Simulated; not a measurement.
How long does r²SCAN take for C3H9BrSi?

C3H9BrSi (SMILES CC(C)[SiH2]Br) has 14 atoms, and is taken here as neutral and with spin multiplicity 3, which need not be its ground state. A run at the r²SCAN-D4/def2-SVP level (137 basis functions) took 4.8 s, on 4 threads of an Arm Neoverse V1. Every run below took under five minutes.

Neighbour distances include: Si–Br 2.22 Å, Si–C 1.90 Å, C–C 1.53 Å, Si–H 1.46 Å. Single point, run with an electronic-structure code. Settings: def2-SVP (137 functions); unrestricted; no search from other starts. r²SCAN-D4 took 4.8 s on 4 threads of an Arm Neoverse V1. Result: energy −2982.59860 hartree.

Neighbour distances include: Si–Br 2.22 Å, Si–C 1.90 Å, C–C 1.53 Å, Si–H 1.46 Å. Single point, computed with an electronic-structure code. Settings: pcseg-3 (609 functions); unrestricted. PBE took 70 s on 4 threads of an Arm Neoverse V2. Result: energy −2982.64496 hartree.

The r²SCAN-D4/def2-SVP run was launched with:
    dft run input.yaml --threads 4 --pin off --max-ram 7830MiB --events-out events.jsonl --progress --plain --runs-dir runs

Times are wall-clock times, each measured once on a host shared with other jobs, which makes it rough. The times of the program are those of a development build of December 2026. Unless noted, its times include a search for a lower state from other starts. Results belong to these settings; their convergence is not shown here.
